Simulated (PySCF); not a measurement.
# What ωB97X-D and PBE0 cost for C3H5NO

C3H5NO (SMILES C=NC(C)=O) has 10 atoms, and is taken here as neutral and with spin multiplicity 1. An NMR calculation at the PBE0/pcSseg-1 level (110 basis functions) finished in 6.7 s in PySCF, on 1 thread of an Arm Neoverse V1.

Neighbour distances: C–O 1.21 Å, C–N 1.26 to 1.41 Å, C–C 1.50 Å, C–H 1.10 to 1.11 Å. TDDFT calculation with polarisability, run with PySCF 2.14.0 (with in-house routines). Settings: def2-SVPD (143 functions); density fitting; continuum solvent, benzene. ωB97X-D (6 singlets) took 13 s on 1 thread of an Arm Neoverse V1. Result: lowest singlet excitation 4.37 eV, HOMO–LUMO gap 9.90 eV.

The geometry is the same as above. NMR calculation, computed with PySCF 2.14.0 (with in-house routines). Settings: pcSseg-1 (110 functions); density fitting; continuum solvent, chloroform. PBE0 took 6.7 s on 1 thread of an Arm Neoverse V1. Result: mean C shielding 55.9 ppm, mean H shielding 26.82 ppm, HOMO–LUMO gap 6.17 eV.

Times are wall-clock times, each measured once on a host shared with other jobs, which makes it rough. Results belong to these settings; their convergence is not shown here.
